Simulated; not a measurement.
# NiBr2: results and run times by method

NiBr2 has 3 atoms, and is taken here as neutral and with spin multiplicity 1. A run at the CCSD(T)/def2-TZVPP level (160 basis functions) took 29 s, on 4 threads of an Arm Neoverse V1, building on an earlier run.

Neighbour distances: Ni–Br 2.17 Å. Single points, computed with an electronic-structure code. Settings: no search from other starts. Each one ran with 4 threads of an Arm Neoverse V1.

| Method | Basis | Energy (hartree) | Correlation energy (hartree) | HOMO–LUMO gap (eV) | Wall time | Notes |
| --- | --- | --- | --- | --- | --- | --- |
| PBE-D4 | def2-TZVP (141 functions) | −6655.70774 | – | – | 1.4 s | started from an earlier run |
| r²SCAN-D4 | def2-TZVP (141 functions) | −6656.65975 | – | 0.29 | 3.8 s | started from an earlier run |
| HF | 6-31G (81 functions) | −6650.70341 | – | 10.15 | 1.0 s |  |
| CAM-B3LYP-D4 | def2-TZVP (141 functions) | −6657.03417 | – | 5.35 | 3.4 s | started from an earlier run |
| HSE06-D4 | def2-TZVP (141 functions) | −6655.86164 | – | 2.17 | 2.9 s | started from an earlier run |
| PBE0-D4 | def2-TZVP (141 functions) | −6655.85659 | – | 2.95 | 2.8 s | started from an earlier run |
| B2PLYP | def2-TZVP (141 functions) | −6655.71031 | – | – | 5.0 s | 23 frozen orbitals; started from an earlier run |
| MP2 | def2-TZVP (141 functions) | −6652.82661 | −1.14419 | – | 15 s | 23 frozen orbitals; started from an earlier run |
| CCSD(T) | def2-TZVPP (160 functions) | −6653.01721 | −1.32911 | – | 29 s | 23 frozen orbitals; started from an earlier run |

No ratio to PBE-D4/def2-TZVP is drawn for the higher levels, because of different settings or a start from an earlier run. The T1 diagnostic reaches 0.056, so coupled cluster is less dependable here than usual.

The CCSD(T)/def2-TZVPP run was launched with `dft run in.yaml --threads 4 --pin off --events-out ev --progress --plain --max-ram 3916MiB`.

Each time is the wall time of a single run on a host shared with other jobs, which makes it rough. The times of the program are those of a development build of December 2026. Results belong to these settings; their convergence is not shown here.
